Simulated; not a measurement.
# What HF and r²SCAN cost for SiH3Se3F

SiH3Se3F (SMILES F[SiH2][Se][Se][SeH]) has 8 atoms, and is taken here as neutral and with spin multiplicity 1. A run at the r²SCAN-D4/def2-SVP level (143 basis functions) needed 3.3 s, on 2 threads of an Arm Neoverse V2.

Neighbour distances include: Se–Se 2.30 to 2.34 Å, Si–Se 2.29 Å, Si–F 1.60 Å, Se–H 1.46 Å. Single points, run with an electronic-structure code. Each run used 2 threads of an Arm Neoverse V2.

| Method | Basis | Energy (hartree) | HOMO–LUMO gap (eV) | Wall time | Notes |
| --- | --- | --- | --- | --- | --- |
| r²SCAN-D4 | def2-SVP (143 functions) | −7594.77555 | 3.40 | 3.3 s | no search from other starts |
| HF | STO-3G (71 functions) | −7506.14089 | – | 0.54 s |  |

No cost ratio is given, since the runs differ in settings.

The r²SCAN-D4/def2-SVP run was launched with `dft run input.yaml --threads 2 --pin off --max-ram 6090MiB --events-out events.jsonl --progress --plain --runs-dir runs`.

Times are wall-clock times, each measured once on a host shared with other jobs, which makes it rough. The program was a development build of December 2026, and later builds may differ in speed. Unless noted, its times include a search for a lower state from other starts. The results hold for the settings shown, and need not be converged.
